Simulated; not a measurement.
# MgCl: results and run times by method

MgCl has 2 atoms, and is taken here with a charge of +1 and with spin multiplicity 3, which need not be its ground state. A run at the CCSD(T)/def2-QZVPP level (133 basis functions) needed 7.5 s, on 4 threads of an Arm Neoverse V2. Every run below took under a minute.

Neighbour distances: Mg–Cl 2.11 Å. Single points, computed with an electronic-structure code. Settings: unrestricted.

| Method | Basis | Energy (hartree) | Correlation energy (hartree) | Wall time | Hardware | Notes |
| --- | --- | --- | --- | --- | --- | --- |
| PBE | cc-pVDZ (36 functions) | −659.59335 | – | 6.0 s | 1 thread, AMD EPYC |  |
| revPBE | cc-pVDZ (36 functions) | −659.78006 | – | 5.5 s | 1 thread, AMD EPYC |  |
| r²SCAN | cc-pVDZ (36 functions) | −659.85194 | – | 7.0 s | 1 thread, AMD EPYC |  |
| HF | cc-pVDZ (36 functions) | −658.80595 | – | 2.1 s | 1 thread, AMD EPYC |  |
| B3LYP | cc-pVDZ (36 functions) | −659.94473 | – | 3.4 s | 1 thread, AMD EPYC |  |
| PBE0 | cc-pVDZ (36 functions) | −659.65430 | – | 3.9 s | 1 thread, AMD EPYC |  |
| ωB97M-V | cc-pVDZ (36 functions) | −659.87524 | – | 13 s | 1 thread, AMD EPYC |  |
| B2PLYP | cc-pVDZ (36 functions) | −659.65670 | – | 6.5 s | 1 thread, AMD EPYC | 10 frozen orbitals |
| RPA@PBE | cc-pVDZ (36 functions) | −659.02504 | −0.22866 | 7.0 s | 1 thread, AMD EPYC | 10 frozen orbitals |
| CCSD(T) | cc-pVDZ (36 functions) | −658.94205 | −0.13610 | 6.5 s | 1 thread, AMD EPYC | 10 frozen orbitals |
| CCSD(T) | def2-QZVPP (133 functions) | −659.05005 | −0.21122 | 7.5 s | 4 threads, Arm Neoverse V2 | 10 frozen orbitals |
| CCSDT(Q) | cc-pVDZ (36 functions) | −658.94256 | −0.13661 | 18 s | 1 thread, AMD EPYC | 10 frozen orbitals |

No ratio to PBE/cc-pVDZ is drawn for the higher levels, because of different hardware or settings or searches for a lower state. CCSDT(Q)/cc-pVDZ lies 0.51 millihartree below CCSD(T)/cc-pVDZ. A busy host probably lengthened the run of HF/cc-pVDZ.

The CCSD(T)/def2-QZVPP run was launched with `dft run in.yaml --threads 4 --pin off --events-out ev --progress --plain --max-ram 9574MiB`.

Times are wall-clock times, each measured once on a host shared with other jobs, which makes it rough. The program was a development build of December 2026, and later builds may differ in speed. Unless noted, its times include a search for a lower state from other starts. The results hold for the settings shown, and need not be converged.
